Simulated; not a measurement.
# How long does HSE06 take for NaMo18S36?

The system is a supercell of composition NaMo18S36 with a charge of −1 per cell. A run at the HSE06 level (55 atoms, 1×1×1 shifted k mesh) took 3.1 min, on 8 threads of an AMD EPYC 9R45 (Zen 5), building on an earlier run.

Cell: 55 atoms, edges of 9.367, 9.367 and 12.083 Å, angles of 90°, 90° and 120°, 16.69 Å³ per atom. Single points with forces, run with an electronic-structure code. Settings: a 1×1×1 shifted k mesh; spin-polarised; total moment held. Each one ran with 8 threads of an AMD EPYC 9R45 (Zen 5).

| Method | Basis | Gap (eV) | Largest force (eV/Å) | Net moment (μB) | Wall time | Notes |
| --- | --- | --- | --- | --- | --- | --- |
| LDA | PAW (an earlier set), 420 eV | 0.04 | 0.416 | 2.00 | 10 s |  |
| PBE | PAW (an earlier set), 550 eV | 0.06 | 0.007 | 2.00 | 13 s |  |
| r²SCAN | PAW (an earlier set), 500 eV | 0.09 | 0.257 | 2.00 | 22 s |  |
| HSE06 | PAW (an earlier set), 420 eV | – | 0.576 | – | 3.1 min | started from an earlier run; also populations, field gradients and analysis of states |

No ratio to PBE is drawn for r²SCAN or HSE06, since the runs differ in settings. At one k point in this cell, the results of HSE06 may be off.

The HSE06 run was launched with `dft run input.yaml --threads 8 --pin off --max-ram 18841MiB --backend cpu --events-out ev --progress --plain --runs-dir out`.

Each time is the wall time of a single run on a shared host, where other jobs can slow it. The program was a development build of December 2026, and later builds may differ in speed. With spin, its times can include a search for a lower state. Gaps lie between the cell's highest filled and lowest empty level on the k mesh. The 1×1×1 mesh is coarse, and a denser one would cost more. The results hold for the settings shown, and need not be converged.
